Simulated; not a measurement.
# C4H8Cl2OSi: results and run times by method

C4H8Cl2OSi (SMILES ClCC1CC[SiH](Cl)O1) has 16 atoms, and is taken here as neutral and with spin multiplicity 1. A run at the CCSD(T)/def2-SVP level (164 basis functions) took 59 s, on 4 threads of an Arm Neoverse V1.

Neighbour distances include: Si–Cl 2.08 Å, C–Cl 1.80 Å, Si–O 1.68 Å, Si–C 1.88 Å. Single points, run with an electronic-structure code. Each one ran with 4 threads of an Arm Neoverse V1.

| Method | Basis | Energy (hartree) | Correlation energy (hartree) | Wall time | Notes |
| --- | --- | --- | --- | --- | --- |
| MP2 | def2-TZVPP (393 functions) | −1440.56551 | −1.40783 | 16 s | 20 frozen orbitals |
| CCSD(T) | def2-SVP (164 functions) | −1439.68054 | −1.21067 | 59 s | 20 frozen orbitals |

No cost ratio is given, since the runs differ in settings.

Another geometry was used too. Neighbour distances include: Si–Cl 2.00 Å, C–Cl 1.77 Å, Si–O 1.64 Å, Si–C 1.91 Å. Single point, run with an electronic-structure code. Settings: def2-SVP (164 functions); no search from other starts. r²SCAN-D4 took 3.3 s on 4 threads of an Arm Neoverse V1. Result: energy −1441.68910 hartree.

The CCSD(T)/def2-SVP run was launched with `dft run input.yaml --threads 4 --pin off --max-ram 7830MiB --events-out events.jsonl --progress --plain --runs-dir runs`.

Times are wall-clock times, each measured once on a shared host, where other jobs can slow it. The program was a development build of December 2026, and later builds may differ in speed. Unless noted, its times include a search for a lower state from other starts. Results belong to these settings; their convergence is not shown here.
